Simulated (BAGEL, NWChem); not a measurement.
# Timings for C2H3P: HF and MP3

C2H3P has 6 atoms, and is taken here with a charge of +1 and with spin multiplicity 2. A run at the MP3/SBKJC-VDZ level (30 basis functions) finished in 1.4 s in NWChem, on 1 thread of an Intel Xeon Platinum 8581C (Emerald Rapids).

Neighbour distances: C–P 1.76 Å, C–C 1.20 Å, P–H 1.40 Å, C–H 1.05 Å. Single point, run with NWChem 7.3.0. Settings: SBKJC-VDZ (30 functions); unrestricted; core potential. MP3 took 1.4 s on 1 thread of an Intel Xeon Platinum 8581C (Emerald Rapids). Result: energy −18.76352 hartree, correlation energy −0.20814 hartree.

The geometry is the same as above. Single point, computed with BAGEL 1.2.2. Settings: def2-SVPD (88 functions); restricted open-shell; density fitting with qzvpp-jkfit. HF took 2.0 s on 1 thread of an Intel Xeon at 2.6 GHz (Ice Lake). Result: energy −417.64187 hartree.

The MP3/SBKJC-VDZ run was launched with `nwchem c2h3p.nw > c2h3p.out`.

Times are wall-clock times, each measured once on a shared host, where other jobs can slow it. The results hold for the settings shown, and need not be converged.
